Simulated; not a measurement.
# What PBE and HSE06 cost for AlSi63C64H

The system is a supercell of composition AlSi63C64H with a charge of −1 per cell. A run at the HSE06 level (129 atoms, 1×1×1 shifted k mesh) took 77 s, on one NVIDIA H100 GPU and 4 threads of an AMD EPYC 7R13 (Zen 3), building on an earlier run. Every run below took under five minutes.

Cell: 129 atoms, edges of 12.388 Å, angles of 60°, 10.42 Å³ per atom. Single points with forces, computed with an electronic-structure code. Settings: spin-polarised; total moment held. Each one ran with one NVIDIA H100 GPU and 4 threads of an AMD EPYC 7R13 (Zen 3).

| Method | Basis | k mesh | Gap (eV) | Largest force (eV/Å) | Net moment (μB) | Wall time | Notes |
| --- | --- | --- | --- | --- | --- | --- | --- |
| PBE | PAW (an earlier set), 420 eV | 2×2×2 shifted | none | 0.238 | 1.00 | 33 s | started from an earlier run; also populations, field gradients and analysis of states |
| r²SCAN | PAW (an earlier set), 500 eV | 2×2×2 shifted | none | 0.264 | 1.00 | 16 s |  |
| HSE06 | PAW (an earlier set), 420 eV | 1×1×1 shifted | – | 0.253 | – | 77 s | started from an earlier run; also populations, field gradients and analysis of states |

No ratio to PBE is drawn for r²SCAN or HSE06, since the runs differ in settings. At one k point in this cell, the results of HSE06 may be off.

Times are wall-clock times, each measured once on a host shared with other jobs, which makes it rough. Other jobs may have used the GPU too. The times of the program are those of a development build of December 2026. With spin, its times can include a search for a lower state. The results hold for the settings shown, and need not be converged.
